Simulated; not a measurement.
# What r²SCAN and CCSD(T) cost for C2H6Cl2Sn

C2H6Cl2Sn (SMILES C[CH2][SnH]([Cl])[Cl]) has 11 atoms, and is taken here as neutral and with spin multiplicity 1. A run at the CCSD(T)/def2-SVP level (120 basis functions) finished in 14 s, on 2 threads of an Intel Xeon Platinum 8488C (Sapphire Rapids). Every run below took under a minute.

Neighbour distances include: Sn–Cl 2.35 to 2.36 Å, Sn–C 2.15 Å, C–C 1.52 Å, Sn–H 1.71 Å. Single points, computed with an electronic-structure code. Settings: core potential. Each one ran with 2 threads of an Intel Xeon Platinum 8488C (Sapphire Rapids).

| Method | Basis | Energy (hartree) | Correlation energy (hartree) | HOMO–LUMO gap (eV) | Dipole (D) | Wall time | Notes |
| --- | --- | --- | --- | --- | --- | --- | --- |
| PBE0 | def2-SVPD (174 functions) | −1213.88268 | – | 7.05 | 3.86 | 6.0 s | also forces |
| MP2 | def2-TZVPP (280 functions) | −1212.78527 | −1.05434 | – | – | 8.4 s | 16 frozen orbitals |
| CCSD(T) | def2-SVP (120 functions) | −1212.06093 | −0.74315 | – | – | 14 s | 16 frozen orbitals |

No ratio to PBE0/def2-SVPD is drawn for MP2/def2-TZVPP or CCSD(T)/def2-SVP, since the runs differ in settings.

Another geometry was used too. Neighbour distances include: Sn–Cl 2.32 Å, Sn–C 2.23 Å, C–C 1.51 Å, Sn–H 1.76 Å. Single point, computed with an electronic-structure code. Settings: def2-SVP (120 functions); no search from other starts; core potential. r²SCAN-D4 took 1.6 s on 2 threads of an Intel Xeon Platinum 8488C (Sapphire Rapids). Result: energy −1214.22770 hartree.

The CCSD(T)/def2-SVP run was launched with `dft run input.yaml --threads 2 --pin off --max-ram 4350MiB --events-out events.jsonl --progress --plain --runs-dir runs`.

Each time is the wall time of a single run on a host shared with other jobs, which makes it rough. The times of the program are those of a development build of December 2026. Unless noted, its times include a search for a lower state from other starts. Results belong to these settings; their convergence is not shown here.
